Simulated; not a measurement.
# The cost of calculations on C3H8AlF

C3H8AlF (SMILES CC[CH](F)[AlH2]) has 13 atoms, and is taken here as neutral and with spin multiplicity 1. A run at the CCSD(T)/def2-TZVPP level (278 basis functions) needed 3.7 min, on 4 threads of an Arm Neoverse V1. Every run below took under five minutes.

Neighbour distances include: Al–C 1.99 Å, C–F 1.41 Å, C–C 1.52 Å, Al–H 1.58 to 1.59 Å. Single points, computed with an electronic-structure code. Each run used 4 threads of an Arm Neoverse V1.

| Method | Basis | Energy (hartree) | Correlation energy (hartree) | HOMO–LUMO gap (eV) | Dipole (D) | Wall time | Notes |
| --- | --- | --- | --- | --- | --- | --- | --- |
| PBE-D4 | def2-TZVPP (278 functions) | −461.07199 | – | 3.72 | 1.47 | 2.8 s | also forces |
| r²SCAN-D4 | def2-TZVPP (278 functions) | −461.32555 | – | 4.32 | 1.53 | 5.5 s | also forces |
| PBE0-D4 | def2-TZVPP (278 functions) | −461.11677 | – | 5.85 | – | 3.3 s |  |
| ωB97M-V | def2-TZVPP (278 functions) | −461.35497 | – | 9.68 | 1.57 | 13 s | also forces |
| ωB97X-V | def2-TZVPP (278 functions) | −461.36579 | – | 10.12 | – | 8.5 s |  |
| B2PLYP | def2-TZVPP (278 functions) | −461.18332 | – | – | – | 6.5 s | 9 frozen orbitals |
| MP2 | def2-QZVPP (538 functions) | −460.61762 | −0.91663 | – | – | 30 s | 9 frozen orbitals |
| CCSD(T) | def2-TZVPP (278 functions) | −460.61852 | −0.93462 | – | – | 3.7 min | 9 frozen orbitals |

On like hardware and at like settings, r²SCAN-D4/def2-TZVPP took about 2.0 times as long as PBE-D4/def2-TZVPP, and ωB97M-V/def2-TZVPP about 4.5 times. No ratio to PBE-D4/def2-TZVPP is drawn for the other higher levels, since the runs differ in settings.

The CCSD(T)/def2-TZVPP run was launched with `dft run in.yaml --threads 4 --pin off --events-out ev --progress --plain --max-ram 10444MiB`.

Times are wall-clock times, each measured once on a shared host, where other jobs can slow it. The program was a development build of December 2026, and later builds may differ in speed. Unless noted, its times include a search for a lower state from other starts. The results hold for the settings shown, and need not be converged.
